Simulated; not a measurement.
# The cost of calculations on Ti3Al

The system is a crystal of composition Ti3Al. A run at the r²SCAN level (4 atoms, 12×12×12 k mesh) finished in 28 s, on 1 thread of an Intel Xeon Platinum 8559C (Emerald Rapids). Every run below took under a minute.

Cell: 4 atoms, space group Pm-3m, edges of 4.051 Å, angles of 90°, 16.62 Å³ per atom. Single points with forces, stress, bands on a path, DOS, Bader charges, populations and fields on a grid, computed with an electronic-structure code. Settings: a 12×12×12 k mesh; no spin polarisation. Hardware for each run: 1 thread of an Intel Xeon Platinum 8559C (Emerald Rapids).

| Method | Basis | Gap (eV) | Pressure (GPa) | Wall time |
| --- | --- | --- | --- | --- |
| LDA | PAW, 420 eV | none | −7.9 | 19 s |
| PBE | PAW, 420 eV | none | 0.0 | 21 s |
| r²SCAN | PAW, 500 eV | none | −0.9 | 28 s |

No ratio to PBE is drawn for r²SCAN, since the runs differ in settings.

The r²SCAN run was launched with `dft run input.yaml --threads 1 --pin off --max-ram 2560MiB --backend cpu --events-out ev --progress --plain --runs-dir out`.

Times are wall-clock times, each measured once on a shared host, where other jobs can slow it. The times of the program are those of a development build of December 2026. Results belong to these settings; their convergence is not shown here.
